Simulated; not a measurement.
# C4H5FN2 at 3 levels of theory: results, times and hardware

C4H5FN2 (SMILES Nn1cccc1F) has 12 atoms, and is taken here as neutral and with spin multiplicity 1. A run at the CCSD(T)/def2-SVP level (123 basis functions) took 46 s, on 2 threads of an Intel Xeon at 2.5 GHz (Skylake/Cascade Lake).

Neighbour distances include: C–F 1.33 Å, N–N 1.39 Å, C–N 1.37 to 1.38 Å, C–C 1.37 to 1.43 Å. Single points, computed with an electronic-structure code. Each one ran with 2 threads of an Intel Xeon at 2.5 GHz (Skylake/Cascade Lake).

| Method | Basis | Energy (hartree) | Correlation energy (hartree) | Wall time | Notes |
| --- | --- | --- | --- | --- | --- |
| MP2 | def2-TZVPP (287 functions) | −364.08601 | −1.29276 | 29 s | 7 frozen orbitals |
| CCSD(T) | def2-SVP (123 functions) | −363.48554 | −1.11070 | 46 s | 7 frozen orbitals |

No cost ratio is given, since the runs differ in settings.

Another geometry was used too. Neighbour distances include: C–F 1.34 Å, N–N 1.39 Å, C–N 1.36 Å, C–C 1.36 to 1.41 Å. Single point, run with an electronic-structure code. Settings: def2-SVP (123 functions); no search from other starts. r²SCAN-D4 took 4.8 s on 2 threads of an Intel Xeon at 2.5 GHz (Skylake/Cascade Lake). Result: energy −364.25880 hartree, HOMO–LUMO gap 5.54 eV.

The CCSD(T)/def2-SVP run was launched with `dft run input.yaml --threads 2 --pin off --max-ram 5220MiB --events-out events.jsonl --progress --plain --runs-dir runs`.

Each time is the wall time of a single run on a host shared with other jobs, which makes it rough. The times of the program are those of a development build of December 2026. Unless noted, its times include a search for a lower state from other starts. The results hold for the settings shown, and need not be converged.
